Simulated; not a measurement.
# How long does HSE06 take for W32S63F?

The system is a supercell of composition W32S63F with a charge of −1 per cell. A run at the HSE06 level (96 atoms, 1×1×1 shifted k mesh) needed 41 s, on one NVIDIA H100 GPU and 4 threads of an AMD EPYC 7R13 (Zen 3), building on an earlier run.

Cell: 96 atoms, edges of 12.508, 12.508 and 12.165 Å, angles of 90°, 90° and 120°, 17.17 Å³ per atom. Single points with forces, run with an electronic-structure code. Settings: no spin polarisation. Each run used one NVIDIA H100 GPU and 4 threads of an AMD EPYC 7R13 (Zen 3).

| Method | Basis | k mesh | Gap (eV) | Largest force (eV/Å) | Wall time | Notes |
| --- | --- | --- | --- | --- | --- | --- |
| PBE | PAW (an earlier set), 420 eV | 2×2×2 shifted | 0.56 | 0.057 | 13 s | started from an earlier run; also populations and analysis of states |
| r²SCAN | PAW (an earlier set), 500 eV | 1×1×1 shifted | 0.64 | 0.299 | 5.1 s |  |
| HSE06 | PAW (an earlier set), 420 eV | 1×1×1 shifted | 1.03 | 0.555 | 41 s | started from an earlier run; also populations and analysis of states |

No ratio to PBE is drawn for r²SCAN or HSE06, since the runs differ in settings.

Each time is the wall time of a single run on a host shared with other jobs, which makes it rough. Other jobs may have used the GPU too. The program was a development build of December 2026, and later builds may differ in speed. Gaps lie between the cell's highest filled and lowest empty level on the k mesh. The results hold for the settings shown, and need not be converged.
